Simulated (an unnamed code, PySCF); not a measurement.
# Si3H8O at 14 levels of theory: results, times and hardware

Si3H8O has 12 atoms, and is taken here as neutral and with spin multiplicity 1. A run at the CCSD(T)/def2-TZVPP level (269 basis functions) finished in 2.1 min in the unnamed code, on 4 threads of an Arm Neoverse V2.

Neighbour distances: Si–Si 2.38 Å, Si–O 1.70 to 2.02 Å, Si–H 1.47 to 1.52 Å, O–H 0.96 Å. The geometry need not be a minimum. Single points, computed with the unnamed code. Each run used 4 threads of an Arm Neoverse V2.

| Method | Basis | Energy (hartree) | Correlation energy (hartree) | HOMO–LUMO gap (eV) | Wall time | Notes |
| --- | --- | --- | --- | --- | --- | --- |
| LDA | def2-TZVPP (269 functions) | −944.45672 | – | – | 1.5 s |  |
| PBE-D4 | def2-TZVPP (269 functions) | −948.00809 | – | – | 2.4 s |  |
| B97M-V | def2-TZVPP (269 functions) | −948.30209 | – | – | 9.5 s |  |
| r²SCAN-D4 | def2-TZVPP (269 functions) | −948.42349 | – | – | 4.9 s |  |
| HF | STO-3G (40 functions) | −935.25659 | – | – | 0.15 s |  |
| B3LYP-D4 | def2-TZVPP (269 functions) | −948.63620 | – | – | 3.0 s |  |
| PBE0-D4 | def2-TZVPP (269 functions) | −948.09834 | – | 4.12 | 3.6 s |  |
| ωB97M-V | def2-TZVPP (269 functions) | −948.43874 | – | – | 10 s |  |
| PBE-QIDH | def2-TZVPP (269 functions) | −947.82302 | – | – | 6.5 s | 16 frozen orbitals |
| MP2 | def2-QZVPP (507 functions) | −947.06009 | −0.67124 | – | 26 s | 16 frozen orbitals |
| RPA@PBE | def2-TZVPP (269 functions) | −947.43895 | −1.14562 | – | 6.0 s | 16 frozen orbitals |
| CCSD(T) | def2-TZVPP (269 functions) | −947.07226 | −0.71426 | – | 2.1 min | 16 frozen orbitals |

At the same numerical settings on the same kind of machine, PBE-QIDH/def2-TZVPP took about 2.7 times as long as PBE-D4/def2-TZVPP, RPA@PBE/def2-TZVPP about 2.5 times and CCSD(T)/def2-TZVPP about 53 times. No ratio to PBE-D4/def2-TZVPP is drawn for MP2/def2-QZVPP, since the runs differ in settings.

Another geometry was used too. Neighbour distances: Si–Si 2.34 Å, Si–O 1.66 Å, Si–H 1.49 to 1.50 Å. NMR calculations, run with PySCF 2.14.0 (with in-house routines). Settings: pcSseg-2 (277 functions); density fitting. Hardware for each run: 1 thread of an Arm Neoverse V1.

| Method | Mean H shielding (ppm) | HOMO–LUMO gap (eV) |
| --- | --- | --- |
| PBE | 26.41 | 5.37 |
| PBE0 | 26.65 | 7.41 |

The CCSD(T)/def2-TZVPP run was launched with `dft run in.yaml --threads 4 --pin off --events-out ev --progress --plain --max-ram 9574MiB`.

Times are wall-clock times, each measured once on a shared host, where other jobs can slow it. The unnamed code was a development build of December 2026, and later builds may differ in speed. Unless noted, its times include a search for a lower state from other starts. Results belong to these settings; their convergence is not shown here.
